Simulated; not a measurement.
# Al32NHO47: results and run times by method

The system is a supercell of composition Al32NHO47 with a charge of −1 per cell. A run at the HSE06 level (81 atoms, 1×1×1 k mesh) took 79 s, on 8 threads of an Intel Xeon Platinum 8375C (Ice Lake), building on an earlier run. Every run below took under five minutes.

Cell: 81 atoms, edges of 10.361 Å, angles of 55.3°, 8.65 Å³ per atom. Single points with forces, computed with an electronic-structure code. Settings: spin-polarised; total moment held. Each one ran with 8 threads of an Intel Xeon Platinum 8375C (Ice Lake).
- PBE (plane waves to 420 eV with PAW (an earlier set); 2×2×2 shifted mesh; started from an earlier run; also populations, field gradients and analysis of states): 46 s; no gap, largest force 0.051 eV/Å, net moment 1.00 μB
- r²SCAN (plane waves to 500 eV with PAW (an earlier set); 1×1×1 mesh): 14 s; gap 0.06 eV, largest force 0.374 eV/Å, net moment 1.00 μB
- HSE06 (plane waves to 420 eV with PAW (an earlier set); 1×1×1 mesh; started from an earlier run; also populations, field gradients and analysis of states): 79 s; gap 0.35 eV, largest force 0.381 eV/Å, net moment 1.00 μB

No ratio to PBE is drawn for r²SCAN or HSE06, since the runs differ in settings. At one k point in this cell, the results of HSE06 may be off.

The HSE06 run was launched with `dft run input.yaml --threads 8 --pin off --max-ram 19783MiB --backend cpu --events-out ev --progress --plain --runs-dir out`.

Times are wall-clock times, each measured once on a shared host, where other jobs can slow it. The program was a development build of December 2026, and later builds may differ in speed. With spin, its times can include a search for a lower state. Gaps lie between the cell's highest filled and lowest empty level on the k mesh. The 1×1×1 mesh is coarse, and a denser one would cost more. Results belong to these settings; their convergence is not shown here.
